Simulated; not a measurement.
# Timings for GeP2: PBE, CCSDT(Q) and more

GeP2 has 3 atoms, and is taken here as neutral and with spin multiplicity 5, which need not be its ground state. A run at the CCSDT(Q)/cc-pVTZ level (111 basis functions) took 76 s, on one NVIDIA H100 GPU and 2 threads of an AMD EPYC 7R13 (Zen 3). Every run below took under five minutes.

Neighbour distances: Ge–P 2.18 Å, P–P 1.95 Å. Single points, computed with an electronic-structure code. Settings: unrestricted.

| Method | Basis | Energy (hartree) | Correlation energy (hartree) | Wall time | Hardware | Notes |
| --- | --- | --- | --- | --- | --- | --- |
| PBE | cc-pVTZ (111 functions) | −2758.97357 | – | 8.0 s | 1 × NVIDIA H100 + 2 threads, AMD EPYC 7R13 (Zen 3) |  |
| r²SCAN | cc-pVTZ (111 functions) | −2759.53931 | – | 8.5 s | 1 × NVIDIA H100 + 2 threads, AMD EPYC 7R13 (Zen 3) |  |
| HF | cc-pVTZ (111 functions) | −2756.78005 | – | 22 s | 1 thread, AMD EPYC 7R13 (Zen 3) |  |
| B3LYP | cc-pVTZ (111 functions) | −2759.67371 | – | 11 s | 1 × NVIDIA H100 + 2 threads, AMD EPYC 7R13 (Zen 3) |  |
| PBE0 | cc-pVTZ (111 functions) | −2759.07969 | – | 4.9 s | 1 × NVIDIA H100 + 2 threads, AMD EPYC 7R13 (Zen 3) |  |
| ωB97M-V | cc-pVTZ (111 functions) | −2759.43493 | – | 12 s | 1 × NVIDIA H100 + 2 threads, AMD EPYC 7R13 (Zen 3) |  |
| B2PLYP | cc-pVTZ (111 functions) | −2758.93387 | – | 4.6 s | 1 × NVIDIA H100 + 2 threads, AMD EPYC 7R13 (Zen 3) | 24 frozen orbitals |
| MP2 | cc-pVDZ (63 functions) | −2756.90717 | −0.22600 | 13 s | 1 thread, Arm Neoverse V1 | 24 frozen orbitals |
| RPA@PBE | cc-pVTZ (111 functions) | −2757.30444 | −0.57148 | 15 s | 1 × NVIDIA H100 + 2 threads, AMD EPYC 7R13 (Zen 3) | 24 frozen orbitals |
| CCSD(T) | cc-pVTZ (111 functions) | −2757.13710 | −0.35706 | 12 s | 1 × NVIDIA H100 + 2 threads, AMD EPYC 7R13 (Zen 3) | 24 frozen orbitals |
| CCSDT(Q) | cc-pVTZ (111 functions) | −2757.14565 | −0.36560 | 76 s | 1 × NVIDIA H100 + 2 threads, AMD EPYC 7R13 (Zen 3) | 24 frozen orbitals |

No ratio to PBE/cc-pVTZ is drawn for the higher levels, because of different hardware or settings or searches for a lower state. CCSDT(Q)/cc-pVTZ lies 8.55 millihartree below CCSD(T)/cc-pVTZ.

The CCSDT(Q)/cc-pVTZ run was launched with `dft run in.yaml --threads 2 --pin off --events-out ev --progress --plain --max-ram 24576MiB --backend cuda --devices 0, --max-vram 18GiB`.

Times are wall-clock times, each measured once on a host shared with other jobs, which makes it rough. Other jobs may have used the GPU too. The program was a development build of December 2026, and later builds may differ in speed. Unless noted, its times include a search for a lower state from other starts. The results hold for the settings shown, and need not be converged.
